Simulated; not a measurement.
# Be2ZnTe5 at 2 levels of theory: results, times and hardware

The system is a crystal of composition Be2ZnTe5. A run at the r²SCAN level (8 atoms, 8×8×8 k mesh) finished in 2.0 min, on 1 thread of an AMD EPYC 7R43 (Zen 3). Every run below took under five minutes.

Cell: 8 atoms, space group I4/m, edges of 6.469 Å, angles of 105.1°, 105.1° and 118.6°, 25.55 Å³ per atom. Single points with forces and stress, run with an electronic-structure code. Settings: no spin polarisation. Each one ran with 1 thread of an AMD EPYC 7R43 (Zen 3).

| Method | Basis | k mesh | Gap (eV) | Pressure (GPa) | Largest force (eV/Å) | Wall time |
| --- | --- | --- | --- | --- | --- | --- |
| PBE | PAW, 420 eV | 4×4×4 | 0.69 | 0.0 | 0.007 | 8.8 s |
| r²SCAN | PAW, 500 eV | 8×8×8 | 0.50 | −0.5 | 0.040 | 2.0 min |

No ratio is drawn from the two times, since the runs differ in settings.

The r²SCAN run was launched with `dft run input.yaml --threads 1 --pin off --max-ram 2560MiB --backend cpu --events-out ev --progress --plain --runs-dir out`.

Times are wall-clock times, each measured once on a shared host, where other jobs can slow it. The times of the program are those of a development build of December 2026. Gaps are read on the k mesh, which can miss the band edges. Results belong to these settings; their convergence is not shown here.
